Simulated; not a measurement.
# Mn2Cu: results and run times by method

Mn2Cu has 3 atoms, and is taken here with a charge of −1 and with spin multiplicity 5, which need not be its ground state. A run at the RPA@PBE/def2-TZVPD level (144 basis functions) took 7.5 s, on 4 threads of an Arm Neoverse V2, building on an earlier run.

Neighbour distances: Mn–Cu 2.43 to 2.53 Å, Mn–Mn 2.22 Å. Single points, computed with an electronic-structure code. Settings: def2-TZVPD (144 functions); unrestricted; no search from other starts; started from an earlier run. Each run used 4 threads of an Arm Neoverse V2.

| Method | Energy (hartree) | Correlation energy (hartree) | Wall time | Notes |
| --- | --- | --- | --- | --- |
| BLYP-D4 | −3942.72084 | – | 12 s |  |
| PBE-D4 | −3941.81083 | – | 11 s |  |
| r²SCAN-D4 | −3942.45213 | – | 27 s |  |
| HF | −3938.53507 | – | 5.5 s |  |
| PBE0-D4 | −3941.81023 | – | 16 s |  |
| r²SCAN0-D4 | −3942.32680 | – | 21 s |  |
| ωB97M-V | −3942.23202 | – | 36 s |  |
| MP2 | −3939.69293 | −1.15786 | 5.5 s | 19 frozen orbitals |
| RPA@PBE | −3940.07565 | −1.97311 | 7.5 s | 19 frozen orbitals |

No ratio to PBE-D4 is drawn for the higher levels, because of a start from an earlier run. The highest filled level lies above zero in at least one run, where the extra charge is then held only by the finite basis. ⟨S²⟩ of the unrestricted determinant reaches 10.92, against 6.00 for a pure spin state.

The RPA@PBE run was launched with `dft run in.yaml --threads 4 --pin off --events-out ev --progress --plain --max-ram 3916MiB`.

Times are wall-clock times, each measured once on a host shared with other jobs, which makes it rough. The times of the program are those of a development build of December 2026. Results belong to these settings; their convergence is not shown here.
